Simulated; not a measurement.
# Timings for C2HLiO: HF and r²SCAN

C2HLiO (SMILES [Li-]1[C+]=C[O]1) has 5 atoms, and is taken here as neutral and with spin multiplicity 1. A run at the r²SCAN-D4/def2-SVP level (56 basis functions) needed 2.7 s, on 1 thread of an AMD EPYC (Zen 3). Every run below took under ten seconds.

Neighbour distances include: C–O 1.38 Å, C–C 1.29 Å, Li–O 1.72 Å, Li–C 1.94 Å. Single points, computed with an electronic-structure code. Each one ran with 1 thread of an AMD EPYC (Zen 3).
- r²SCAN-D4 (def2-SVP, 56 functions; no search from other starts): 2.7 s; energy −159.22129 hartree
- HF (STO-3G, 21 functions): 0.54 s; energy −156.40921 hartree

No cost ratio is given, since the runs differ in settings.

The r²SCAN-D4/def2-SVP run was launched with `dft run input.yaml --threads 1 --pin off --max-ram 2610MiB --events-out events.jsonl --progress --plain --runs-dir runs`.

Each time is the wall time of a single run on a host shared with other jobs, which makes it rough. The program was a development build of December 2026, and later builds may differ in speed. Unless noted, its times include a search for a lower state from other starts. Results belong to these settings; their convergence is not shown here.
